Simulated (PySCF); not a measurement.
# The cost of calculations on C5H7BF2GaN

C5H7BF2GaN (SMILES FB(F)c1cc[n+]([GaH3-])cc1) has 17 atoms, and is taken here as neutral and with spin multiplicity 1. An NMR calculation at the B3LYP/pcSseg-1 level (229 basis functions) finished in 47 s in PySCF, on 1 thread of an Arm Neoverse V2. Every run below took under a minute.

Neighbour distances include: Ga–N 2.13 Å, B–F 1.31 Å, C–N 1.34 Å, C–C 1.39 to 1.40 Å. NMR calculations, computed with PySCF 2.14.0 (with in-house routines). Settings: pcSseg-1 (229 functions); density fitting. Hardware for each run: 1 thread of an Arm Neoverse V2.

| Method | Mean C shielding (ppm) | Mean H shielding (ppm) | HOMO–LUMO gap (eV) | Wall time | Notes |
| --- | --- | --- | --- | --- | --- |
| B3LYP | 34.1 | 24.56 | 4.07 | 47 s |  |
| PBE0 | 38.8 | 24.42 | 5.31 | 58 s | continuum solvent, tetrahydrofuran |

No ratio is drawn from the two times, since the runs differ in settings.

Each time is the wall time of a single run on a shared host, where other jobs can slow it. The results hold for the settings shown, and need not be converged.
